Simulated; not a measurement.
# C2H4AlCl at 6 levels of theory: results, times and hardware

C2H4AlCl has 8 atoms, and is taken here as neutral and with spin multiplicity 1. A run at the CCSD(T)/def2-TZVPP level (202 basis functions) needed 3.8 min, on 2 threads of an Arm Neoverse V2. Every run below took under five minutes.

Neighbour distances include: Al–Cl 2.44 Å, C–Cl 1.85 Å, Al–C 1.92 to 1.96 Å, C–H 1.09 Å. No bond of normal length joins C2H2AlCl and H2, which come within 3.16 Å. Single points, computed with an electronic-structure code. Settings: def2-TZVPP (202 functions). Each run used 2 threads of an Arm Neoverse V2.
- PBE-D4: 4.1 s; energy −780.59206 hartree
- r²SCAN-D4: 6.5 s; energy −780.90709 hartree
- B3LYP-D4: 8.0 s; energy −781.07264 hartree
- PBE0-D4: 8.5 s; energy −780.65080 hartree, HOMO–LUMO gap 1.94 eV
- ωB97M-V: 27 s; energy −780.93762 hartree
- CCSD(T) (12 frozen orbitals): 3.8 min; energy −779.92495 hartree, correlation energy −0.67422 hartree

On like hardware and at like settings, r²SCAN-D4 took about 1.6 times as long as PBE-D4, ωB97M-V about 6.5 times and CCSD(T) about 56 times.

The CCSD(T) run was launched with `dft run in.yaml --threads 2 --pin off --events-out ev --progress --plain --max-ram 4352MiB`.

Each time is the wall time of a single run on a shared host, where other jobs can slow it. The times of the program are those of a development build of December 2026. Unless noted, its times include a search for a lower state from other starts. Results belong to these settings; their convergence is not shown here.
